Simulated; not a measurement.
# The cost of calculations on C2H6S2Zn

C2H6S2Zn (SMILES C[S][Zn][S]C) has 11 atoms, and is taken here as neutral and with spin multiplicity 1. A run at the CCSD(T)/def2-TZVPP level (294 basis functions) finished in 11 s, on one NVIDIA H100 GPU and 2 threads of an AMD EPYC 7R13 (Zen 3). Every run below took under a minute.

Neighbour distances: Zn–S 2.16 Å, C–S 1.82 Å, C–H 1.09 Å. Single points, computed with an electronic-structure code. Each run used one NVIDIA H100 GPU and 2 threads of an AMD EPYC 7R13 (Zen 3).

| Method | Basis | Energy (hartree) | Correlation energy (hartree) | HOMO–LUMO gap (eV) | Dipole (D) | Wall time | Notes |
| --- | --- | --- | --- | --- | --- | --- | --- |
| LDA | def2-TZVPP (294 functions) | −2649.32418 | – | 3.93 | – | 12 s |  |
| BLYP-D4 | def2-TZVPP (294 functions) | −2655.76870 | – | 3.96 | – | 12 s |  |
| B97M-V | def2-TZVPP (294 functions) | −2655.15988 | – | 4.46 | – | 9.0 s |  |
| r²SCAN-D4 | def2-TZVPP (294 functions) | −2655.60285 | – | 4.57 | 1.96 | 13 s | also forces |
| CAM-B3LYP-D4 | def2-TZVPP (294 functions) | −2655.80797 | – | 8.17 | – | 9.5 s |  |
| HSE06-D4 | def2-TZVPP (294 functions) | −2655.07947 | – | 5.25 | – | 11 s |  |
| PBE0-D4 | def2-TZVPP (294 functions) | −2655.10121 | – | 6.01 | – | 8.5 s |  |
| PBE-QIDH | def2-TZVPP (294 functions) | −2654.66420 | – | – | – | 7.0 s | 21 frozen orbitals |
| MP2 | def2-QZVPP (534 functions) | −2653.57351 | −1.29918 | – | – | 9.5 s | 21 frozen orbitals |
| RPA@PBE | def2-TZVPP (294 functions) | −2653.94327 | −1.82340 | – | – | 9.0 s | 21 frozen orbitals |
| CCSD(T) | def2-TZVPP (294 functions) | −2653.46747 | −1.26167 | – | – | 11 s | 21 frozen orbitals |

No ratio to LDA/def2-TZVPP is drawn for the higher levels, because of different settings or a GPU on a shared host.

The CCSD(T)/def2-TZVPP run was launched with `dft run in.yaml --threads 2 --pin off --events-out ev --progress --plain --max-ram 32768MiB --backend cuda --devices 0, --max-vram 18GiB`.

Each time is the wall time of a single run on a shared host, where other jobs can slow it. Other jobs may have used the GPU too. The program was a development build of December 2026, and later builds may differ in speed. Unless noted, its times include a search for a lower state from other starts. The results hold for the settings shown, and need not be converged.
